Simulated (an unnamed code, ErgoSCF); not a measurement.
# How long does MP2 take for SbHF2?

SbHF2 has 4 atoms, and is taken here with a charge of +1 and with spin multiplicity 2. A run at the MP2/x2c-SVPall level (69 basis functions) needed 3.6 s in the unnamed code, on 1 thread of an Intel Xeon Platinum 8559C (Emerald Rapids). Every run below took under a minute.

Neighbour distances: Sb–F 1.98 Å, Sb–H 1.69 Å. Single point, run with ErgoSCF 3.8. Settings: STO-3G (38 functions); unrestricted. PBE0 took 26 s on 1 thread of an Intel Xeon at 2.5 GHz (Skylake/Cascade Lake). Result: energy −6450.07965 hartree.

Another geometry was used too. Neighbour distances: Sb–F 1.94 Å, Sb–H 1.69 Å. Single point, run with the unnamed code. Settings: x2c-SVPall (69 functions); unrestricted. MP2 (20 frozen orbitals) took 3.6 s on 1 thread of an Intel Xeon Platinum 8559C (Emerald Rapids). Result: energy −6676.96005 hartree, correlation energy −0.48585 hartree.

The MP2/x2c-SVPall run was launched with `dft run molecule.yaml --threads 1 --pin off --max-ram 2610MiB --events-out events.jsonl --progress --plain --runs-dir runs`.

Each time is the wall time of a single run on a host shared with other jobs, which makes it rough. The times of the unnamed code are those of a development build of December 2026. Unless noted, its times include a search for a lower state from other starts. The results hold for the settings shown, and need not be converged.
